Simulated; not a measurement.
# How long does CCSD(T) take for C2H8B2O?

C2H8B2O (SMILES BBCOC) has 13 atoms, and is taken here as neutral and with spin multiplicity 1. A run at the CCSD(T)/def2-TZVPP level (267 basis functions) needed 2.9 min, on 4 threads of an Arm Neoverse V1.

Neighbour distances include: C–O 1.40 to 1.41 Å, B–C 1.56 Å, B–B 1.64 Å, C–H 1.09 to 1.11 Å. Single points, computed with an electronic-structure code. Hardware for each run: 4 threads of an Arm Neoverse V1.

| Method | Basis | Energy (hartree) | Correlation energy (hartree) | HOMO–LUMO gap (eV) | Dipole (D) | Wall time | Notes |
| --- | --- | --- | --- | --- | --- | --- | --- |
| PBE-D4 | def2-TZVPP (267 functions) | −205.66796 | – | 3.22 | 1.44 | 2.6 s | also forces |
| r²SCAN-D4 | def2-TZVPP (267 functions) | −205.82264 | – | 3.92 | 1.46 | 4.5 s | also forces |
| B3LYP-D4 | def2-TZVPP (267 functions) | −205.98193 | – | 5.34 | 1.49 | 4.3 s | also forces |
| PBE0-D4 | def2-TZVPP (267 functions) | −205.69771 | – | 5.80 | – | 2.7 s |  |
| ωB97X-V | def2-TZVPP (267 functions) | −205.89132 | – | 10.45 | – | 7.5 s |  |
| B2PLYP | def2-TZVPP (267 functions) | −205.76545 | – | – | – | 5.5 s | 5 frozen orbitals |
| MP2 | def2-QZVPP (525 functions) | −205.47641 | −0.83291 | – | – | 24 s | 5 frozen orbitals |
| CCSD(T) | def2-TZVPP (267 functions) | −205.49841 | −0.86470 | – | – | 2.9 min | 5 frozen orbitals |

At the same numerical settings on the same kind of machine, r²SCAN-D4/def2-TZVPP took about 1.7 times as long as PBE-D4/def2-TZVPP, and B3LYP-D4/def2-TZVPP about 1.7 times. No ratio to PBE-D4/def2-TZVPP is drawn for the other higher levels, since the runs differ in settings.

The CCSD(T)/def2-TZVPP run was launched with `dft run in.yaml --threads 4 --pin off --events-out ev --progress --plain --max-ram 10444MiB`.

Each time is the wall time of a single run on a host shared with other jobs, which makes it rough. The program was a development build of December 2026, and later builds may differ in speed. Unless noted, its times include a search for a lower state from other starts. Results belong to these settings; their convergence is not shown here.
